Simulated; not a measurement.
# What HF and r²SCAN cost for C2H6BrSi

C2H6BrSi (SMILES [Br].[CH2][CH][SiH3]) has 10 atoms, and is taken here as neutral and with spin multiplicity 2. A run at the r²SCAN-D4/def2-SVP level (108 basis functions) finished in 3.9 s, on 2 threads of an Arm Neoverse V2. Every run below took under ten seconds.

Neighbour distances: Si–C 1.89 Å, C–C 1.35 Å, Si–H 1.46 to 1.47 Å, C–H 1.08 Å. No bond of normal length joins C2H6Si and Br, which come within 2.61 Å. Single points, computed with an electronic-structure code. Settings: unrestricted. Hardware for each run: 2 threads of an Arm Neoverse V2.

| Method | Basis | Energy (hartree) | Wall time | Notes |
| --- | --- | --- | --- | --- |
| r²SCAN-D4 | def2-SVP (108 functions) | −2942.85409 | 3.9 s | no search from other starts |
| HF | STO-3G (43 functions) | −2908.50050 | 0.88 s |  |

No cost ratio is given, since the runs differ in settings. ⟨S²⟩ of the unrestricted determinant reaches 1.07, against 0.75 for a pure spin state.

The r²SCAN-D4/def2-SVP run was launched with `dft run input.yaml --threads 2 --pin off --max-ram 4350MiB --events-out events.jsonl --progress --plain --runs-dir runs`.

Each time is the wall time of a single run on a shared host, where other jobs can slow it. The times of the program are those of a development build of December 2026. Unless noted, its times include a search for a lower state from other starts. The results hold for the settings shown, and need not be converged.
